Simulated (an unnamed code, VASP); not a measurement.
# Timings for Zr8O16Cl: PBE and r²SCANh

The system is a supercell of composition Zr8O16Cl with a charge of −1 per cell. A run at the r²SCANh level (25 atoms, 1×1×1 k mesh) took 6.0 min in VASP, with 1 MPI rank on an AMD EPYC 7R13 (Zen 3).

Cell: 25 atoms, edges of 7.358 Å, angles of 121°, 121° and 88.2°, 11.08 Å³ per atom. Single point with forces and stress, computed with VASP 6.6.1. Settings: plane waves to 580 eV with PAW (Cl, O, Zr_sv); a 1×1×1 k mesh; no spin polarisation. r²SCANh (PRECFOCK = Fast) took 6.0 min with 1 MPI rank on an AMD EPYC 7R13 (Zen 3). Result: largest force 0.181 eV/Å.

The time of r²SCANh includes a first step with PBE, which took 56 s.

Starting cell: 25 atoms, edges of 7.358 Å, angles of 121°, 121° and 88.2°, 11.08 Å³ per atom. Its atoms' positions may differ from those above. Relaxation of the atoms, run with the unnamed code. Settings: plane waves to 420 eV with PAW (an earlier set); a 1×1×1 k mesh; no spin polarisation. PBE result: gap 3.48 eV.

Each step of the r²SCANh run was launched with `mpirun -np 1 vasp_gam > vasp.out`.

Times are wall-clock times, each measured once on a shared host, where other jobs can slow it. The unnamed code was a development build of December 2026. Gaps lie between the cell's highest filled and lowest empty level on the k mesh. The 1×1×1 mesh is coarse, and a denser one would cost more. The results hold for the settings shown, and need not be converged.
